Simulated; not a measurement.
# The cost of calculations on CHBFK

CHBFK has 5 atoms, and is taken here as neutral and with spin multiplicity 1. A run at the r²SCAN-D4/def2-SVP level (71 basis functions) took 1.0 s, on 2 threads of an Arm Neoverse V2.

Neighbour distances include: K–F 2.27 Å, K–C 2.54 Å, C–F 1.41 Å, B–C 1.33 Å. Single points, computed with an electronic-structure code. Each one ran with 2 threads of an Arm Neoverse V2.

| Method | Basis | Energy (hartree) | Wall time | Notes |
| --- | --- | --- | --- | --- |
| r²SCAN-D4 | def2-SVP (71 functions) | −762.90013 | 1.0 s | no search from other starts |
| HF | STO-3G (29 functions) | −753.33955 | 0.10 s |  |

No ratio is drawn from the two times, since the runs differ in settings.

The r²SCAN-D4/def2-SVP run was launched with `dft run input.yaml --threads 2 --pin off --max-ram 4350MiB --events-out events.jsonl --progress --plain --runs-dir runs`.

Each time is the wall time of a single run on a shared host, where other jobs can slow it. The program was a development build of December 2026, and later builds may differ in speed. Unless noted, its times include a search for a lower state from other starts. The results hold for the settings shown, and need not be converged.
